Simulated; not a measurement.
# What PBE and CCSD(T) cost for Si2H2SCl2F2

Si2H2SCl2F2 (SMILES F[Si](F)(Cl)S[SiH2]Cl) has 9 atoms, and is taken here as neutral and with spin multiplicity 1. A run at the CCSD(T)/def2-TZVPP level (300 basis functions) finished in 15 s, on one NVIDIA H100 GPU and 2 threads of an AMD EPYC 7R13 (Zen 3). Every run below took under a minute.

Neighbour distances: Si–Cl 2.02 to 2.04 Å, Si–S 2.10 to 2.14 Å, Si–F 1.57 to 1.58 Å, Si–H 1.48 Å. Single points, computed with an electronic-structure code. Each run used one NVIDIA H100 GPU and 2 threads of an AMD EPYC 7R13 (Zen 3).

| Method | Basis | Energy (hartree) | Correlation energy (hartree) | HOMO–LUMO gap (eV) | Dipole (D) | Wall time | Notes |
| --- | --- | --- | --- | --- | --- | --- | --- |
| PBE-D4 | def2-TZVPP (300 functions) | −2097.90140 | – | 5.84 | 1.60 | 4.2 s | also forces |
| r²SCAN-D4 | def2-TZVPP (300 functions) | −2098.71621 | – | 6.50 | 1.66 | 6.0 s | also forces |
| B3LYP-D4 | def2-TZVPP (300 functions) | −2099.02737 | – | 7.57 | 1.75 | 6.0 s | also forces |
| PBE0-D4 | def2-TZVPP (300 functions) | −2098.06418 | – | 8.00 | – | 5.5 s |  |
| ωB97X-V | def2-TZVPP (300 functions) | −2098.57192 | – | 12.48 | – | 9.0 s |  |
| B2PLYP | def2-TZVPP (300 functions) | −2098.19974 | – | – | – | 7.5 s | 27 frozen orbitals |
| MP2 | def2-QZVPP (524 functions) | −2096.37143 | −1.40040 | – | – | 7.0 s | 27 frozen orbitals |
| CCSD(T) | def2-TZVPP (300 functions) | −2096.29156 | −1.38528 | – | – | 15 s | 27 frozen orbitals |

No ratio to PBE-D4/def2-TZVPP is drawn for the higher levels, because of different settings or a GPU on a shared host.

The CCSD(T)/def2-TZVPP run was launched with `dft run in.yaml --threads 2 --pin off --events-out ev --progress --plain --max-ram 32768MiB --backend cuda --devices 0, --max-vram 18GiB`.

Each time is the wall time of a single run on a shared host, where other jobs can slow it. Other jobs may have used the GPU too. The program was a development build of December 2026, and later builds may differ in speed. Unless noted, its times include a search for a lower state from other starts. Results belong to these settings; their convergence is not shown here.
